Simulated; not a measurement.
# YCl3: results and run times by method

The system is a crystal of composition YCl3. A relaxation of cell and atoms at the r²SCAN+rVV10 level (8 atoms, 4×4×4 k mesh) finished in 32 s, on 4 threads of an Arm Neoverse V2. Every run below took under a minute.

Starting cell: 8 atoms, space group R-3c, edges of 7.102 Å, angles of 54.8°, 27.82 Å³ per atom. Relaxation of cell and atoms, computed with an electronic-structure code. Settings: plane waves to 500 eV with PAW; a 4×4×4 k mesh; no spin polarisation. r²SCAN+rVV10 took 32 s on 4 threads of an Arm Neoverse V2. Result: relaxed volume 27.39 Å³/atom, gap 4.97 eV.

Starting cell: 8 atoms, space group P1, edges of 7.156, 7.236 and 7.123 Å, angles of 54.2°, 54.5° and 54.3°, 28.29 Å³ per atom. Relaxation of cell and atoms, computed with an electronic-structure code. Further output: fields on a grid. Settings: plane waves to 420 eV with PAW; a 4×4×4 k mesh; no spin polarisation. PBEsol took 28 s on 4 threads of an Arm Neoverse V2. Result: relaxed volume 27.75 Å³/atom, gap 4.49 eV.

The r²SCAN+rVV10 run was launched with `dft run input.yaml --threads 4 --pin off --max-ram 4608MiB --backend cpu --events-out ev --progress --plain --runs-dir out`.

Each time is the wall time of a single run on a host shared with other jobs, which makes it rough. The times of the program are those of a development build of December 2026. Gaps are read on the k mesh, which can miss the band edges. The results hold for the settings shown, and need not be converged.
